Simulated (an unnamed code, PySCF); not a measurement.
# C4H6O: ωB97X and PBE-QIDH

C4H6O (SMILES O[C]1[CH+]CC1) has 11 atoms, and is taken here with a charge of +1 and with spin multiplicity 2. A run at the PBE-QIDH/aug-cc-pVDZ level (169 basis functions) took 9.5 s in the unnamed code, on 4 threads of an Arm Neoverse V2.

Neighbour distances: C–O 1.27 Å, C–C 1.42 to 1.56 Å, O–H 0.98 Å, C–H 1.09 to 1.11 Å. Single point, run with PySCF 2.14.0 (with in-house routines). Settings: def2-TZVP (191 functions); unrestricted; density fitting; ωB97X-D3(BJ). Result: energy −231.07903 hartree.

Another geometry was used too. Neighbour distances: C–O 1.34 Å, C–C 1.34 to 1.56 Å, O–H 0.96 Å, C–H 1.08 to 1.09 Å. Single point with forces, computed with the unnamed code. Settings: aug-cc-pVDZ (169 functions); unrestricted; density fitting. PBE-QIDH (5 frozen orbitals) took 9.5 s on 4 threads of an Arm Neoverse V2. Result: energy −230.56480 hartree.

The PBE-QIDH/aug-cc-pVDZ run was launched with `dft run in.yaml --threads 4 --pin off --events-out ev --progress --plain --max-ram 10444MiB`.

Times are wall-clock times, each measured once on a host shared with other jobs, which makes it rough. The times of the unnamed code are those of a development build of December 2026. Unless noted, its times include a search for a lower state from other starts. The results hold for the settings shown, and need not be converged.
